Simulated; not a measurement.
# What PBE0 and CCSD(T) cost for BSnSiH6Cl

BSnSiH6Cl has 10 atoms, and is taken here as neutral and with spin multiplicity 1. A run at the CCSD(T)/def2-SVP level (106 basis functions) took 12 s, on 2 threads of an AMD EPYC 7R43 (Zen 3). Every run below took under a minute.

Neighbour distances include: Sn–Cl 2.60 Å, B–Sn 2.68 Å, B–Cl 1.96 Å, B–Si 2.02 Å. Single points, computed with an electronic-structure code. Settings: core potential. Each one ran with 2 threads of an AMD EPYC 7R43 (Zen 3).

| Method | Basis | Energy (hartree) | Correlation energy (hartree) | HOMO–LUMO gap (eV) | Dipole (D) | Wall time | Notes |
| --- | --- | --- | --- | --- | --- | --- | --- |
| PBE0 | def2-TZVPD (236 functions) | −992.18691 | – | 4.99 | 3.32 | 13 s | also forces |
| MP2 | def2-TZVPP (249 functions) | −990.76167 | −0.76775 | – | – | 9.6 s | 15 frozen orbitals |
| CCSD(T) | def2-SVP (106 functions) | −990.22485 | −0.52543 | – | – | 12 s | 15 frozen orbitals |

No ratio to PBE0/def2-TZVPD is drawn for MP2/def2-TZVPP or CCSD(T)/def2-SVP, since the runs differ in settings.

The CCSD(T)/def2-SVP run was launched with `dft run input.yaml --threads 2 --pin off --max-ram 4350MiB --events-out events.jsonl --progress --plain --runs-dir runs`.

Each time is the wall time of a single run on a host shared with other jobs, which makes it rough. The times of the program are those of a development build of December 2026. Unless noted, its times include a search for a lower state from other starts. The results hold for the settings shown, and need not be converged.
